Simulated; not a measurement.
# What HF and r²SCAN cost for C2H6KSi

C2H6KSi (SMILES [CH2][CH][SiH3].[K]) has 10 atoms, and is taken here as neutral and with spin multiplicity 2. A run at the r²SCAN-D4/def2-SVP level (100 basis functions) finished in 5.4 s, on 2 threads of an Arm Neoverse V1.

Neighbour distances: Si–C 1.85 Å, C–C 1.35 Å, Si–H 1.46 to 1.50 Å, C–H 1.08 Å. No bond of normal length joins C2H6Si and K, which come within 3.53 Å. Single points, computed with an electronic-structure code. Settings: unrestricted. Each run used 2 threads of an Arm Neoverse V1.
- r²SCAN-D4 (def2-SVP, 100 functions; no search from other starts): 5.4 s; energy −968.84465 hartree
- HF (STO-3G, 38 functions): 0.26 s; energy −956.93946 hartree

No ratio is drawn from the two times, since the runs differ in settings. ⟨S²⟩ of the unrestricted determinant reaches 1.08, against 0.75 for a pure spin state.

The r²SCAN-D4/def2-SVP run was launched with `dft run input.yaml --threads 2 --pin off --max-ram 4350MiB --events-out events.jsonl --progress --plain --runs-dir runs`.

Times are wall-clock times, each measured once on a host shared with other jobs, which makes it rough. The times of the program are those of a development build of December 2026. Unless noted, its times include a search for a lower state from other starts. Results belong to these settings; their convergence is not shown here.
